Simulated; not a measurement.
# AlSiH2Cl2 at 2 levels of theory: results, times and hardware

AlSiH2Cl2 (SMILES [Cl][Al+][SiH2]Cl) has 6 atoms, and is taken here with a charge of +1 and with spin multiplicity 3, which need not be its ground state. A run at the PBE0/def2-TZVPD level (196 basis functions) finished in 35 s, on 2 threads of an Arm Neoverse V2.

Neighbour distances: Si–Cl 2.04 Å, Al–Cl 2.04 Å, Al–Si 2.49 Å, Si–H 1.48 Å. Single point, run with an electronic-structure code. Settings: def2-TZVPD (196 functions); unrestricted. PBE0 took 35 s on 2 threads of an Arm Neoverse V2. Result: energy −1452.70281 hartree.

Another geometry was used too. Neighbour distances: Si–Cl 1.99 Å, Al–Cl 1.99 Å, Al–Si 2.49 Å, Si–H 1.48 Å. Single point, computed with an electronic-structure code. Settings: def2-SVP (82 functions); unrestricted; no search from other starts. r²SCAN-D4 took 5.1 s on 2 threads of an Arm Neoverse V2. Result: energy −1452.62391 hartree.

The PBE0/def2-TZVPD run was launched with `dft run input.yaml --threads 2 --pin off --max-ram 4350MiB --events-out events.jsonl --progress --plain --runs-dir runs`.

Times are wall-clock times, each measured once on a shared host, where other jobs can slow it. The program was a development build of December 2026, and later builds may differ in speed. Unless noted, its times include a search for a lower state from other starts. Results belong to these settings; their convergence is not shown here.
